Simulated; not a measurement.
# What PBE and CCSD(T) cost for C4H15NbO5Si

C4H15NbO5Si has 26 atoms, and is taken here as neutral and with spin multiplicity 1. A run at the CCSD(T)/def2-TZVP level (432 basis functions) took 56 s, on one NVIDIA H100 GPU and 5 threads of an AMD EPYC 7R13 (Zen 3). Every run below took under a minute.

Neighbour distances include: Nb–O 1.88 to 1.93 Å, Si–O 1.65 Å, C–O 1.38 to 1.39 Å, Si–H 1.50 Å. Single points, run with an electronic-structure code. Settings: core potential. Each run used one NVIDIA H100 GPU and 5 threads of an AMD EPYC 7R13 (Zen 3).

| Method | Basis | Energy (hartree) | Dipole (D) | Wall time | Notes |
| --- | --- | --- | --- | --- | --- |
| LDA | def2-TZVPP | −879.07658 | 1.18 | 13 s | also forces |
| PBE-D4 | def2-TZVPP | −883.81003 | 1.16 | 14 s | also forces |
| B97M-V | def2-TZVPP | −884.36531 | 1.24 | 14 s | also forces |
| r²SCAN-D4 | def2-TZVPP | −884.27389 | 1.20 | 15 s | also forces |
| B3LYP-D4 | def2-TZVPP | −884.62751 | 1.19 | 16 s | also forces |
| PBE0-D4 | def2-TZVPP | −883.80827 | 1.17 | 14 s | also forces |
| ωB97M-V | def2-TZVPP | −884.20505 | 1.19 | 13 s | also forces |
| B2PLYP | def2-TZVPP | −883.93776 | – | 14 s |  |
| MP2 | def2-TZVPP | −882.78037 | – | 9.4 s |  |
| CCSD(T) | def2-TZVP (432 functions) | −882.82193 | – | 56 s |  |

No ratio to PBE-D4/def2-TZVPP is drawn for the higher levels, because of different settings or a GPU on a shared host. A busy host probably lengthened several of these runs.

Times are wall-clock times, each measured once on a host shared with other jobs, which makes it rough. Other jobs may have used the GPU too. The program was a development build of December 2026, and later builds may differ in speed. Unless noted, its times include a search for a lower state from other starts. Results belong to these settings; their convergence is not shown here.
